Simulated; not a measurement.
# C5H8FNS: results and run times by method

C5H8FNS (SMILES CC1(CF)CC(=S)N1) has 16 atoms, and is taken here as neutral and with spin multiplicity 1. A run at the CCSD(T)/def2-SVP level (156 basis functions) finished in 57 s, on 4 threads of an Arm Neoverse V1.

Neighbour distances include: C–S 1.63 Å, C–F 1.38 Å, C–N 1.36 to 1.48 Å, C–C 1.52 to 1.56 Å. Single points, run with an electronic-structure code. Each run used 4 threads of an Arm Neoverse V1.

| Method | Basis | Energy (hartree) | Correlation energy (hartree) | Wall time | Notes |
| --- | --- | --- | --- | --- | --- |
| MP2 | def2-TZVPP (371 functions) | −746.98895 | −1.45432 | 14 s | 12 frozen orbitals |
| CCSD(T) | def2-SVP (156 functions) | −746.26308 | −1.26602 | 57 s | 12 frozen orbitals |

No ratio is drawn from the two times, since the runs differ in settings.

Another geometry was used too. Neighbour distances include: C–S 1.62 Å, C–F 1.37 Å, C–N 1.35 to 1.46 Å, C–C 1.52 to 1.55 Å. Single point, run with an electronic-structure code. Settings: def2-SVP (156 functions); no search from other starts. r²SCAN-D4 took 2.5 s on 4 threads of an Arm Neoverse V1. Result: energy −747.51338 hartree.

The CCSD(T)/def2-SVP run was launched with `dft run input.yaml --threads 4 --pin off --max-ram 7830MiB --events-out events.jsonl --progress --plain --runs-dir runs`.

Times are wall-clock times, each measured once on a host shared with other jobs, which makes it rough. The program was a development build of December 2026, and later builds may differ in speed. Unless noted, its times include a search for a lower state from other starts. The results hold for the settings shown, and need not be converged.
